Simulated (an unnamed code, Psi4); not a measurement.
What PBE and CCSD(T) cost for C3H3AlF

C3H3AlF has 8 atoms, and is taken here as neutral and with spin multiplicity 2. A run at the CCSD(T)/def2-SVP level (89 basis functions) needed 20 s in the unnamed code, on 1 thread of an Intel Xeon Platinum 8375C (Ice Lake).

Neighbour distances: Al–F 1.67 Å, Al–C 1.90 to 1.91 Å, C–C 1.22 Å, C–H 1.08 to 1.10 Å. Single points, run with the unnamed code. Settings: def2-SVP (89 functions); unrestricted. Each one ran with 1 thread of an Intel Xeon Platinum 8375C (Ice Lake).

Method   Energy (hartree)  Correlation energy (hartree)  Wall time  Notes
PBE      −457.72480        –                             2.1 s
HF       −456.46120        –                             3.0 s
B3LYP    −458.14241        –                             3.6 s
MP2      −457.06145        −0.60025                      3.6 s      9 frozen orbitals
CCSD(T)  −457.11472        −0.65352                      20 s       9 frozen orbitals

No ratio to PBE is drawn for B3LYP, MP2 or CCSD(T), because of different settings or searches for a lower state. MP2 gives 92 % of the correlation energy of CCSD(T).

Another geometry was used too. Neighbour distances: Al–F 1.65 Å, Al–C 1.90 to 1.93 Å, C–C 1.21 Å, C–H 1.07 to 1.09 Å. Single point, computed with Psi4 1.11. Settings: def2-SVP (89 functions); unrestricted; density fitting; r²SCAN-D4. Result: energy −457.96609 hartree, dipole 2.28 D.

The CCSD(T) run was launched with:
    dft run input.yaml --threads 1 --pin off --max-ram 3480MiB --events-out events.jsonl --progress --plain --runs-dir runs

Each time is the wall time of a single run on a host shared with other jobs, which makes it rough. The times of the unnamed code are those of a development build of December 2026. Unless noted, its times include a search for a lower state from other starts. Results belong to these settings; their convergence is not shown here.
